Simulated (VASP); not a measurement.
# How long does r²SCAN take for Li2GeN?

The system is a crystal of composition Li2GeN. A run at the r²SCAN level (8 atoms, 10×6×6 k mesh) needed 33 min in VASP, with 1 MPI rank on an Intel Xeon.

Cell: 8 atoms, space group Pmmn, edges of 2.977, 6.700 and 4.862 Å, angles of 90°, 12.12 Å³ per atom. Single points with forces and stress, run with VASP 6.6.1. Settings: a 10×6×6 k mesh; no spin polarisation.

| Method | Basis | Gap (eV) | Pressure (GPa) | Largest force (eV/Å) | Wall time | Hardware | Notes |
| --- | --- | --- | --- | --- | --- | --- | --- |
| PBE | PAW (Ge_d, Li_sv, N), 750 eV | none | −0.2 | 0.005 | 5.3 min | 1 MPI rank, Intel Xeon (Emerald Rapids) |  |
| r²SCAN | PAW (Ge_d, Li_sv, N), 830 eV | none | −2.2 | 0.395 | 33 min | 1 MPI rank, Intel Xeon | also fields on a grid |

No cost ratio is given, since the runs differ in hardware and settings. The time of r²SCAN includes a first step with PBE, which took 6.9 min.

Each step of the r²SCAN run was launched with `mpirun -np 1 vasp_std > vasp.out`.

Each time is the wall time of a single run on a host shared with other jobs, which makes it rough. Results belong to these settings; their convergence is not shown here.
